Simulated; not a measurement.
# GeSeSO at 2 levels of theory: results, times and hardware

GeSeSO (SMILES [S]=[Ge]=[O+][Se-]) has 4 atoms, and is taken here as neutral and with spin multiplicity 3, which need not be its ground state. A run at the r²SCAN-D4/def2-SVP level (96 basis functions) finished in 6.0 s, on 2 threads of an Intel Xeon at 2.7 GHz. Every run below took under a minute.

Neighbour distances: Ge–S 2.16 Å, Se–O 1.74 Å, Ge–O 1.86 Å. Single points, run with an electronic-structure code. Settings: unrestricted. Each one ran with 2 threads of an Intel Xeon at 2.7 GHz.
- r²SCAN-D4 (def2-SVP, 96 functions; no search from other starts): 6.0 s; energy −4951.12851 hartree
- HF (STO-3G, 50 functions): 13 s; energy −4892.26916 hartree

No ratio is drawn from the two times, since the runs differ in settings.

The r²SCAN-D4/def2-SVP run was launched with `dft run input.yaml --threads 2 --pin off --max-ram 4350MiB --events-out events.jsonl --progress --plain --runs-dir runs`.

Each time is the wall time of a single run on a host shared with other jobs, which makes it rough. The times of the program are those of a development build of December 2026. Unless noted, its times include a search for a lower state from other starts. The results hold for the settings shown, and need not be converged.
